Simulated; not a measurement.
# Si32C31P at 2 levels of theory: results, times and hardware

The system is a supercell of composition Si32C31P with a charge of −1 per cell. A run at the HSE06 level (64 atoms, 1×1×1 shifted k mesh) needed 14 s, on one NVIDIA H100 GPU and 4 threads of an AMD EPYC 7R13 (Zen 3).

Cell: 64 atoms, edges of 8.714 Å, angles of 90°, 10.34 Å³ per atom. Single points with forces, populations and analysis of states, computed with an electronic-structure code. Settings: a 1×1×1 shifted k mesh; no spin polarisation; symmetry off. Hardware for each run: one NVIDIA H100 GPU and 4 threads of an AMD EPYC 7R13 (Zen 3).

| Method | Basis | Gap (eV) | Largest force (eV/Å) | Wall time |
| --- | --- | --- | --- | --- |
| r²SCAN | PAW, 500 eV | 0.43 | 0.105 | 6.8 s |
| HSE06 | PAW, 420 eV | – | 0.064 | 14 s |

No cost ratio is given, since the runs differ in settings. At one k point in this cell, the results of HSE06 may be off.

The HSE06 run was launched with `dft run in.yaml --threads 4 --pin off --max-ram 42750MiB --runs-dir r --events-out ev --progress --plain --backend cuda --devices 0, --max-vram 37GiB`.

Times are wall-clock times, each measured once on a host shared with other jobs, which makes it rough. Other jobs may have used the GPU too. The program was a development build of December 2026, and later builds may differ in speed. Gaps lie between the cell's highest filled and lowest empty level on the k mesh. The 1×1×1 mesh is coarse, and a denser one would cost more. Results belong to these settings; their convergence is not shown here.
